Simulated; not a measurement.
# What PBE and r²SCAN cost for Zn64Se65

The system is a supercell of composition Zn64Se65 with a charge of +1 per cell. A run at the r²SCAN level (129 atoms, 1×1×1 shifted k mesh) needed 20 s, on one NVIDIA H100 GPU and 4 threads of an AMD EPYC 7R13 (Zen 3). Every run below took under a minute.

Cell: 129 atoms, edges of 16.023 Å, angles of 60°, 22.55 Å³ per atom. Single points with forces, run with an electronic-structure code. Settings: spin-polarised; total moment held. Each one ran with one NVIDIA H100 GPU and 4 threads of an AMD EPYC 7R13 (Zen 3).
- PBE (plane waves to 420 eV with PAW (an earlier set); 1×1×1 mesh; started from an earlier run): 7.9 s; gap 0.09 eV, largest force 0.144 eV/Å, net moment 1.00 μB
- r²SCAN (plane waves to 500 eV with PAW (an earlier set); 1×1×1 shifted mesh): 20 s; gap 0.32 eV, largest force 0.399 eV/Å, net moment 1.00 μB

No ratio is drawn from the two times, since the runs differ in settings.

Times are wall-clock times, each measured once on a shared host, where other jobs can slow it. Other jobs may have used the GPU too. The times of the program are those of a development build of December 2026. With spin, its times can include a search for a lower state. Gaps lie between the cell's highest filled and lowest empty level on the k mesh. The results hold for the settings shown, and need not be converged.
